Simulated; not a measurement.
# The cost of calculations on B2SiH4OF

B2SiH4OF (SMILES B[SiH]F.[BH][O]) has 9 atoms, and is taken here as neutral and with spin multiplicity 2. A run at the r²SCAN-D4/def2-SVP level (94 basis functions) finished in 3.0 s, on 2 threads of an Arm Neoverse V2.

Neighbour distances include: Si–F 1.64 Å, B–Si 1.87 Å, B–O 1.19 Å, Si–H 1.46 Å. No bond of normal length joins BSiH3F and BHO, which come within 2.55 Å. Single points, run with an electronic-structure code. Settings: unrestricted. Each one ran with 2 threads of an Arm Neoverse V2.
- r²SCAN-D4 (def2-SVP, 94 functions; no search from other starts): 3.0 s; energy −516.26695 hartree
- HF (STO-3G, 33 functions): 0.34 s; energy −508.51641 hartree

No ratio is drawn from the two times, since the runs differ in settings.

The r²SCAN-D4/def2-SVP run was launched with `dft run input.yaml --threads 2 --pin off --max-ram 4350MiB --events-out events.jsonl --progress --plain --runs-dir runs`.

Times are wall-clock times, each measured once on a shared host, where other jobs can slow it. The times of the program are those of a development build of December 2026. Unless noted, its times include a search for a lower state from other starts. Results belong to these settings; their convergence is not shown here.
